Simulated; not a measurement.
# Timings for BH3OCl2: PBE, CCSD(T) and more

BH3OCl2 has 7 atoms, and is taken here as neutral and with spin multiplicity 1. A run at the CCSD(T)/def2-TZVPP level (188 basis functions) took 45 s, on 2 threads of an Arm Neoverse V2.

Neighbour distances: B–Cl 1.74 to 1.76 Å, B–O 1.34 Å, O–H 0.96 Å, H–H 0.75 Å. No bond of normal length joins BHOCl2 and H2, which come within 3.17 Å. Single points, run with an electronic-structure code. Hardware for each run: 2 threads of an Arm Neoverse V2.

| Method | Basis | Energy (hartree) | Correlation energy (hartree) | HOMO–LUMO gap (eV) | Wall time | Notes |
| --- | --- | --- | --- | --- | --- | --- |
| BLYP-D4 | def2-TZVPP (188 functions) | −1022.43850 | – | – | 1.8 s |  |
| PBE-D4 | def2-TZVPP (188 functions) | −1021.96575 | – | – | 1.6 s |  |
| B97M-V | def2-TZVPP (188 functions) | −1022.21345 | – | – | 7.5 s |  |
| r²SCAN-D4 | def2-TZVPP (188 functions) | −1022.34973 | – | – | 3.4 s |  |
| HF | STO-3G (31 functions) | −1009.21271 | – | – | 0.10 s |  |
| B3LYP-D4 | def2-TZVPP (188 functions) | −1022.50782 | – | – | 2.1 s |  |
| PBE0-D4 | def2-TZVPP (188 functions) | −1022.04549 | – | 8.73 | 2.4 s |  |
| ωB97M-V | def2-TZVPP (188 functions) | −1022.37815 | – | – | 7.0 s |  |
| PBE-QIDH | def2-TZVPP (188 functions) | −1021.86425 | – | – | 3.9 s | 12 frozen orbitals |
| MP2 | def2-QZVPP (344 functions) | −1021.31657 | −0.81072 | – | 11 s | 12 frozen orbitals |
| RPA@PBE | def2-TZVPP (188 functions) | −1021.63673 | −1.20734 | – | 3.6 s | 12 frozen orbitals |
| CCSD(T) | def2-TZVPP (188 functions) | −1021.29161 | −0.81622 | – | 45 s | 12 frozen orbitals |

On like hardware and at like settings, PBE-QIDH/def2-TZVPP took about 2.3 times as long as PBE-D4/def2-TZVPP, RPA@PBE/def2-TZVPP about 2.2 times and CCSD(T)/def2-TZVPP about 27 times. No ratio to PBE-D4/def2-TZVPP is drawn for MP2/def2-QZVPP, since the runs differ in settings.

The CCSD(T)/def2-TZVPP run was launched with `dft run in.yaml --threads 2 --pin off --events-out ev --progress --plain --max-ram 4352MiB`.

Each time is the wall time of a single run on a shared host, where other jobs can slow it. The times of the program are those of a development build of December 2026. Unless noted, its times include a search for a lower state from other starts. Results belong to these settings; their convergence is not shown here.
